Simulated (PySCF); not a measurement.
# AcN3H9: results and run times by method

AcN3H9 has 13 atoms, and is taken here with a charge of +3 and with spin multiplicity 1. A run at the B3LYP level (174 basis functions) took 11 s in PySCF, on 4 threads of an AMD EPYC 7R43 (Zen 3), building on an earlier run. Every run below took under a minute.

Neighbour distances: Ac–N 2.65 Å, N–H 1.04 Å. Single points with forces, run with PySCF 2.14.0. Settings: Ac Stuttgart RSC 1997 with ECP60, N def2-SVP, H def2-SVP (174 functions); density fitting; started from an earlier run. Hardware for each run: 4 threads of an AMD EPYC 7R43 (Zen 3).
- BP86: 12 s; energy −544.37387 hartree, HOMO–LUMO gap 5.68 eV
- r²SCAN: 17 s; energy −544.20377 hartree, HOMO–LUMO gap 6.45 eV
- B3LYP: 11 s; energy −544.28893 hartree, HOMO–LUMO gap 7.10 eV
- TPSSh: 16 s; energy −544.08376 hartree, HOMO–LUMO gap 6.68 eV

No ratio to BP86 is drawn for r²SCAN, B3LYP or TPSSh, because of a start from an earlier run.

The B3LYP run was launched with `OMP_NUM_THREADS=4 python run.py`.

Times are wall-clock times, each measured once on a shared host, where other jobs can slow it. Results belong to these settings; their convergence is not shown here.
